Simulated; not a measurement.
# C4H20N4NiO2: results and run times by method

C4H20N4NiO2 has 31 atoms, and is taken here with a charge of +1 and with spin multiplicity 4, which need not be its ground state. A run at the PBE0-D4/def2-TZVP level (475 basis functions) finished in 11 s, on one NVIDIA H100 GPU and 2 threads of an AMD EPYC 7R13 (Zen 3). Every run below took under a minute.

Neighbour distances include: Ni–O 2.20 Å, Ni–N 2.11 Å, C–N 1.49 Å, C–C 1.52 Å. Single points, run with an electronic-structure code. Settings: def2-TZVP (475 functions); unrestricted; no search from other starts; density fitting. Each run used one NVIDIA H100 GPU and 2 threads of an AMD EPYC 7R13 (Zen 3).
- PBE-D4 (started from an earlier run): 6.5 s; energy −2041.43058 hartree
- r²SCAN-D4 (started from an earlier run): 11 s; energy −2042.00090 hartree
- PBE0-D4: 11 s; energy −2041.46625 hartree

No ratio to PBE-D4 is drawn for r²SCAN-D4 or PBE0-D4, because of different settings or a start from an earlier run. A busy host probably lengthened the run of PBE0-D4.

The PBE0-D4 run was launched with `dft run in.yaml --threads 2 --pin off --events-out ev --progress --plain --max-ram 22528MiB --backend cuda --devices 0, --max-vram 18GiB`.

Each time is the wall time of a single run on a host shared with other jobs, which makes it rough. Other jobs may have used the GPU too. The times of the program are those of a development build of December 2026. The results hold for the settings shown, and need not be converged.
